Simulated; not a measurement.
# C3H3Si at 2 levels of theory: results, times and hardware

C3H3Si (SMILES C1C2=[Si]C12) has 7 atoms, and is taken here as neutral and with spin multiplicity 2. A run at the r²SCAN-D4/def2-SVP level (75 basis functions) took 4.2 s, on 2 threads of an Intel Xeon at 2.5 GHz (Skylake/Cascade Lake). Every run below took under ten seconds.

Neighbour distances: Si–C 1.87 to 1.96 Å, C–C 1.49 to 1.50 Å, C–H 1.07 to 1.09 Å. Single points, computed with an electronic-structure code. Settings: unrestricted. Hardware for each run: 2 threads of an Intel Xeon at 2.5 GHz (Skylake/Cascade Lake).

| Method | Basis | Energy (hartree) | Wall time | Notes |
| --- | --- | --- | --- | --- |
| r²SCAN-D4 | def2-SVP (75 functions) | −405.15607 | 4.2 s | no search from other starts |
| HF | STO-3G (27 functions) | −399.35568 | 0.49 s |  |

No ratio is drawn from the two times, since the runs differ in settings.

The r²SCAN-D4/def2-SVP run was launched with `dft run input.yaml --threads 2 --pin off --max-ram 4350MiB --events-out events.jsonl --progress --plain --runs-dir runs`.

Times are wall-clock times, each measured once on a host shared with other jobs, which makes it rough. The program was a development build of December 2026, and later builds may differ in speed. Unless noted, its times include a search for a lower state from other starts. Results belong to these settings; their convergence is not shown here.
